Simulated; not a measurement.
The cost of calculations on ZnGeSiH3

ZnGeSiH3 has 6 atoms, and is taken here as neutral and with spin multiplicity 2. A run at the r²SCAN-D4/def2-SVP level (96 basis functions) took 6.0 s, on 2 threads of an AMD EPYC 7R43 (Zen 3). Every run below took under a minute.

Neighbour distances: Zn–Ge 2.35 Å, Ge–Si 2.31 Å, Si–H 1.50 Å. No bond of normal length joins ZnGeSiH, H and H, which come within 0.82 Å. Single points, run with an electronic-structure code. Settings: unrestricted. Each run used 2 threads of an AMD EPYC 7R43 (Zen 3).

Method     Basis                    Energy (hartree)  Wall time  Notes
r²SCAN-D4  def2-SVP (96 functions)  −4146.92206       6.0 s      no search from other starts
HF         STO-3G (48 functions)    −4096.40664       42 s

No ratio is drawn from the two times, since the runs differ in settings. ⟨S²⟩ of the unrestricted determinant reaches 2.59, against 0.75 for a pure spin state.

The r²SCAN-D4/def2-SVP run was launched with:
    dft run input.yaml --threads 2 --pin off --max-ram 4350MiB --events-out events.jsonl --progress --plain --runs-dir runs

Each time is the wall time of a single run on a shared host, where other jobs can slow it. The times of the program are those of a development build of December 2026. Unless noted, its times include a search for a lower state from other starts. The results hold for the settings shown, and need not be converged.
